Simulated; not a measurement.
# Timings for SnH2SClF: B97 and BCCD(T)

SnH2SClF has 6 atoms, and is taken here with a charge of −1 and with spin multiplicity 2. A run at the BCCD(T)/def2-TZVP level (167 basis functions) needed 29 s, on one NVIDIA H100 GPU and 2 threads of an AMD EPYC 7R13 (Zen 3). Every run below took under a minute.

Neighbour distances include: Sn–Cl 2.31 Å, Sn–S 2.37 Å, Sn–F 1.91 Å, Sn–H 1.69 Å. Single points, computed with an electronic-structure code. Settings: core potential.
- B97 (def2-SVPD, 125 functions; restricted open-shell; also forces): 47 s on 2 threads of an AMD EPYC 7R13 (Zen 3); energy −1173.38297 hartree
- BCCD(T) (def2-TZVP, 167 functions; 15 frozen orbitals; unrestricted): 29 s on one NVIDIA H100 GPU and 2 threads of an AMD EPYC 7R13 (Zen 3); energy −1172.13753 hartree, correlation energy −1.01847 hartree

No ratio is drawn from the two times, since the runs differ in hardware and settings.

The BCCD(T)/def2-TZVP run was launched with `dft run in.yaml --threads 2 --pin off --events-out ev --progress --plain --max-ram 22528MiB --backend cuda --devices 0, --max-vram 18GiB`.

Each time is the wall time of a single run on a host shared with other jobs, which makes it rough. Other jobs may have used the GPU too. The times of the program are those of a development build of December 2026. Unless noted, its times include a search for a lower state from other starts. Results belong to these settings; their convergence is not shown here.
